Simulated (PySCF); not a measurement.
Timings for C3H14OSi3: KT3 and PBE0

C3H14OSi3 (SMILES CCC([SiH3])[SiH2]O[SiH3]) has 21 atoms, and is taken here as neutral and with spin multiplicity 1. An NMR calculation at the PBE0/pcSseg-1 level (210 basis functions) needed 34 s in PySCF, on 1 thread of an Arm Neoverse V1.

Neighbour distances include: Si–O 1.65 Å, Si–C 1.88 to 1.89 Å, C–C 1.52 to 1.54 Å, Si–H 1.49 to 1.50 Å. NMR calculations, computed with PySCF 2.14.0 (with in-house routines). Settings: pcSseg-1 (210 functions); density fitting. Each run used 1 thread of an Arm Neoverse V1.

Method  Mean C shielding (ppm)  Mean H shielding (ppm)  HOMO–LUMO gap (eV)  Wall time  Notes
KT3     164.6                   28.16                   6.11                54 s
PBE0    169.3                   28.10                   8.12                34 s       continuum solvent, methanol

No cost ratio is given, since the runs differ in settings.

Each time is the wall time of a single run on a shared host, where other jobs can slow it. The results hold for the settings shown, and need not be converged.
